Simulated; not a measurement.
The cost of calculations on Nb2F10

Nb2F10 has 12 atoms, and is taken here as neutral and with spin multiplicity 1. A run at the CCSD(T)/def2-SVP level took 5.0 min, on 8 threads of an AMD EPYC 7R43 (Zen 3). Every run below took under ten minutes.

Neighbour distances: Nb–Nb 3.43 Å, Nb–F 1.82 to 2.09 Å. Single points, computed with an electronic-structure code. Settings: core potential. Hardware for each run: 8 threads of an AMD EPYC 7R43 (Zen 3).

Method     Basis       Energy (hartree)  Wall time  Notes
LDA        def2-TZVPP  −1107.07277       3.4 s      also forces
PBE-D4     def2-TZVPP  −1112.69191       5.2 s      also forces
B97M-V     def2-TZVPP  −1113.22733       16 s       also forces
r²SCAN-D4  def2-TZVPP  −1113.24739       8.0 s      also forces
B3LYP-D4   def2-TZVPP  −1113.59608       12 s       also forces
PBE0-D4    def2-TZVPP  −1112.56666       10 s       also forces
ωB97M-V    def2-TZVPP  −1113.13657       25 s       also forces
B2PLYP     def2-TZVPP  −1112.86461       18 s
MP2        def2-TZVPP  −1111.65404       13 s
CCSD(T)    def2-SVP    −1109.47247       5.0 min

At the same numerical settings on the same kind of machine, r²SCAN-D4/def2-TZVPP took about 1.5 times as long as PBE-D4/def2-TZVPP, and ωB97M-V/def2-TZVPP about 4.8 times. No ratio to PBE-D4/def2-TZVPP is drawn for B2PLYP/def2-TZVPP, MP2/def2-TZVPP or CCSD(T)/def2-SVP, since the runs differ in settings.

Another geometry was used too. Neighbour distances: Nb–Nb 3.45 Å, Nb–F 1.84 to 2.11 Å. Single points, run with an electronic-structure code. Settings: def2-SVP; no search from other starts; core potential; started from an earlier run. Hardware for each run: 4 threads of an Intel Xeon 6975P-C (Granite Rapids).

Method   Energy (hartree)  Correlation energy (hartree)  HOMO–LUMO gap (eV)  Wall time  Notes
PBE-D4   −1111.44287       –                             5.27                1.9 s
RPA@PBE  −1110.31948       −3.66423                      –                   5.5 s      10 frozen orbitals

No ratio is drawn from the two times, because of a start from an earlier run.

The CCSD(T)/def2-SVP run was launched with:
    dft run input.yaml --threads 8 --pin off --max-ram 18432MiB --backend cpu --events-out ev --progress --plain --runs-dir out

Each time is the wall time of a single run on a shared host, where other jobs can slow it. The program was a development build of December 2026, and later builds may differ in speed. Unless noted, its times include a search for a lower state from other starts. The results hold for the settings shown, and need not be converged.
